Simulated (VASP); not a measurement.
# How long does r²SCAN take for TiMoSi6?

The system is a crystal of composition TiMoSi6. A run at the r²SCAN level (8 atoms, 6×6×6 k mesh) finished in 7.1 min in VASP, with 1 MPI rank on an AMD EPYC (Zen 5). Every run below took under ten minutes.

Cell: 8 atoms, space group R3m, edges of 4.963 Å, angles of 97°, 14.91 Å³ per atom. Single points with forces and stress, run with VASP 6.6.1. Settings: a 6×6×6 k mesh; no spin polarisation.

| Method | Basis | Gap (eV) | Pressure (GPa) | Largest force (eV/Å) | Wall time | Hardware |
| --- | --- | --- | --- | --- | --- | --- |
| PBE | PAW (Mo_sv, Si, Ti_sv), 520 eV | none | 0.0 | 0.008 | 62 s | 1 MPI rank, Intel Xeon 6975P-C (Granite Rapids) |
| r²SCAN | PAW (Mo_sv, Si, Ti_sv), 550 eV | none | −2.3 | 0.094 | 7.1 min | 1 MPI rank, AMD EPYC (Zen 5) |

No ratio is drawn from the two times, since the runs differ in hardware and settings. The time of r²SCAN includes a first step with PBE, which took 1.9 min.

Each step of the r²SCAN run was launched with `mpirun -np 1 vasp_std > vasp.out`.

Times are wall-clock times, each measured once on a shared host, where other jobs can slow it. The results hold for the settings shown, and need not be converged.
